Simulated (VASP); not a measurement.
# Sr3V2O7: results and run times by method

The system is a slab of composition Sr3V2O7. A run at the r²SCAN level (12 atoms, 10×10×1 k mesh) finished in 40 min in VASP, with 1 MPI rank on an Intel Xeon (Emerald Rapids).

Cell: 12 atoms, edges of 3.820, 3.820 and 21.640 Å, angles of 90°. Single point with forces, stress and fields on a grid, run with VASP 6.6.1. Settings: plane waves to 520 eV with PAW (O, Sr_sv, V_sv); a 10×10×1 k mesh; no spin polarisation. PBE took 12 min with 1 MPI rank on an Intel Xeon. Result: no gap, largest force 0.061 eV/Å.

Another structure of this composition: 12 atoms, edges of 3.829, 3.829 and 21.659 Å, angles of 90°. Single point with forces and stress, run with VASP 6.6.1. Settings: plane waves to 580 eV with PAW (O, Sr_sv, V_sv); a 10×10×1 k mesh; no spin polarisation. r²SCAN took 40 min with 1 MPI rank on an Intel Xeon (Emerald Rapids). Result: no gap, largest force 0.065 eV/Å.

The time of r²SCAN includes a first step with PBE, which took 15 min.

Each step of the r²SCAN run was launched with `mpirun -np 1 vasp_std > vasp.out`.

Times are wall-clock times, each measured once on a shared host, where other jobs can slow it. The results hold for the settings shown, and need not be converged.
